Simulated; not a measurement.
# Timings for GeSiH6O2: PBE, CCSD(T) and more

GeSiH6O2 (SMILES [OH][GeH2][O][SiH3]) has 10 atoms, and is taken here as neutral and with spin multiplicity 1. A run at the CCSD(T)/def2-TZVPP level (236 basis functions) finished in 2.5 min, on 4 threads of an Arm Neoverse V1. Every run below took under five minutes.

Neighbour distances include: Ge–O 1.77 Å, Si–O 1.64 Å, Ge–H 1.53 Å, Si–H 1.48 to 1.49 Å. Single points, run with an electronic-structure code. Each one ran with 4 threads of an Arm Neoverse V1.

| Method | Basis | Energy (hartree) | Correlation energy (hartree) | HOMO–LUMO gap (eV) | Dipole (D) | Wall time | Notes |
| --- | --- | --- | --- | --- | --- | --- | --- |
| PBE-D4 | def2-TZVPP (236 functions) | −2520.07833 | – | 6.28 | 1.21 | 2.2 s | also forces |
| r²SCAN-D4 | def2-TZVPP (236 functions) | −2520.60367 | – | 7.04 | 1.24 | 4.4 s | also forces |
| PBE0-D4 | def2-TZVPP (236 functions) | −2520.16590 | – | 8.65 | – | 2.8 s |  |
| ωB97M-V | def2-TZVPP (236 functions) | −2520.51888 | – | 12.65 | 1.26 | 11 s | also forces |
| ωB97X-V | def2-TZVPP (236 functions) | −2520.42745 | – | 13.11 | – | 7.0 s |  |
| B2PLYP | def2-TZVPP (236 functions) | −2520.12770 | – | – | – | 4.8 s | 16 frozen orbitals |
| MP2 | def2-QZVPP (453 functions) | −2518.93062 | −1.17436 | – | – | 21 s | 16 frozen orbitals |
| CCSD(T) | def2-TZVPP (236 functions) | −2518.61797 | −0.92141 | – | – | 2.5 min | 16 frozen orbitals |

At the same numerical settings on the same kind of machine, r²SCAN-D4/def2-TZVPP took about 2.0 times as long as PBE-D4/def2-TZVPP, and ωB97M-V/def2-TZVPP about 4.8 times. No ratio to PBE-D4/def2-TZVPP is drawn for the other higher levels, since the runs differ in settings.

The CCSD(T)/def2-TZVPP run was launched with `dft run in.yaml --threads 4 --pin off --events-out ev --progress --plain --max-ram 10444MiB`.

Times are wall-clock times, each measured once on a shared host, where other jobs can slow it. The times of the program are those of a development build of December 2026. Unless noted, its times include a search for a lower state from other starts. Results belong to these settings; their convergence is not shown here.
